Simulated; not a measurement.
What HF and r²SCAN cost for SnSi2H3OBr

SnSi2H3OBr (SMILES [H][Si-]=[O+][SiH]=[SnH][Br]) has 8 atoms, and is taken here as neutral and with spin multiplicity 1. A run at the r²SCAN-D4/def2-SVP level (123 basis functions) finished in 2.8 s, on 2 threads of an Intel Xeon Platinum 8259CL (Cascade Lake). Every run below took under ten seconds.

Neighbour distances include: Sn–Br 2.60 Å, Sn–Si 2.72 Å, Si–O 1.62 to 1.66 Å, Sn–H 1.91 Å. Single points, computed with an electronic-structure code. Each one ran with 2 threads of an Intel Xeon Platinum 8259CL (Cascade Lake).

Method     Basis                     Energy (hartree)  HOMO–LUMO gap (eV)  Wall time  Notes
r²SCAN-D4  def2-SVP (123 functions)  −3443.89708       1.17                2.8 s      no search from other starts; core potential
HF         STO-3G (71 functions)     −9154.71193       –                   1.4 s

No cost ratio is given, since the runs differ in settings.

The r²SCAN-D4/def2-SVP run was launched with:
    dft run input.yaml --threads 2 --pin off --max-ram 4350MiB --events-out events.jsonl --progress --plain --runs-dir runs

Times are wall-clock times, each measured once on a shared host, where other jobs can slow it. The program was a development build of December 2026, and later builds may differ in speed. Unless noted, its times include a search for a lower state from other starts. The results hold for the settings shown, and need not be converged.
